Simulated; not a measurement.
What PBE and CCSD(T) cost for LiSi2H3F

LiSi2H3F has 7 atoms, and is taken here with a charge of +1 and with spin multiplicity 1. A run at the CCSD(T)/def2-TZVPP level (176 basis functions) took 31 s, on 2 threads of an Arm Neoverse V1.

Neighbour distances: Si–Si 2.23 Å, Li–Si 2.69 Å, Si–H 1.48 Å, F–H 0.93 Å. No bond of normal length joins LiSi2H2 and HF, which come within 2.47 Å. Single points, computed with an electronic-structure code. Settings: def2-TZVPP (176 functions). Hardware for each run: 2 threads of an Arm Neoverse V1.

Method     Energy (hartree)  Correlation energy (hartree)  HOMO–LUMO gap (eV)  Wall time  Notes
PBE-D4     −687.50388        –                             –                   2.1 s
r²SCAN-D4  −687.81032        –                             –                   4.4 s
B3LYP-D4   −687.97366        –                             –                   2.9 s
PBE0-D4    −687.55821        –                             2.87                2.7 s
ωB97M-V    −687.83599        –                             –                   11 s
CCSD(T)    −686.85818        −0.57422                      –                   31 s       11 frozen orbitals

On like hardware and at like settings, r²SCAN-D4 took about 2.1 times as long as PBE-D4, ωB97M-V about 5.1 times and CCSD(T) about 15 times.

The CCSD(T) run was launched with:
    dft run in.yaml --threads 2 --pin off --events-out ev --progress --plain --max-ram 4352MiB

Each time is the wall time of a single run on a shared host, where other jobs can slow it. The times of the program are those of a development build of December 2026. Unless noted, its times include a search for a lower state from other starts. Results belong to these settings; their convergence is not shown here.
